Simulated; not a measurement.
# In2BiP: results and run times by method

The system is a crystal of composition In2BiP. A run at the HSE06 level (4 atoms, 4×4×4 k mesh) finished in 82 s, on 4 threads of an Arm Neoverse N1. Every run below took under ten minutes.

Cell: 4 atoms, space group R3m, edges of 7.803 Å, angles of 33.2°, 31.75 Å³ per atom. Single points with forces and stress, computed with an electronic-structure code. Settings: no spin polarisation.
- PBE (plane waves to 420 eV with PAW; 6×6×6 mesh; also bands on a path): 8.4 s on 2 threads of an Arm Neoverse V1; no gap, pressure 1.6 GPa, largest force 0.109 eV/Å
- r²SCAN (plane waves to 500 eV with PAW; 4×4×4 mesh; also fields on a grid): 9.3 s on 4 threads of an Arm Neoverse N1; no gap, pressure 0.3 GPa, largest force 0.163 eV/Å
- HSE06 (plane waves to 420 eV with PAW; 4×4×4 mesh): 82 s on 4 threads of an Arm Neoverse N1; no gap, pressure 0.0 GPa, largest force 0.064 eV/Å

No ratio to PBE is drawn for r²SCAN or HSE06, since the runs differ in hardware and settings.

Starting cell: 4 atoms, space group R3m, edges of 7.807 Å, angles of 33.2°, 31.74 Å³ per atom. Relaxation of cell and atoms, computed with an electronic-structure code. Settings: plane waves to 500 eV with PAW; a 12×12×12 k mesh; no spin polarisation. r²SCAN took 7.9 min on 1 thread of an Intel Xeon at 2.7 GHz. Result: relaxed volume 31.75 Å³/atom, no gap.

The HSE06 run was launched with `dft run input.yaml --threads 4 --pin off --max-ram 3686MiB --backend cpu --events-out ev --progress --plain --runs-dir out`.

Each time is the wall time of a single run on a host shared with other jobs, which makes it rough. The program was a development build of December 2026, and later builds may differ in speed. The results hold for the settings shown, and need not be converged.
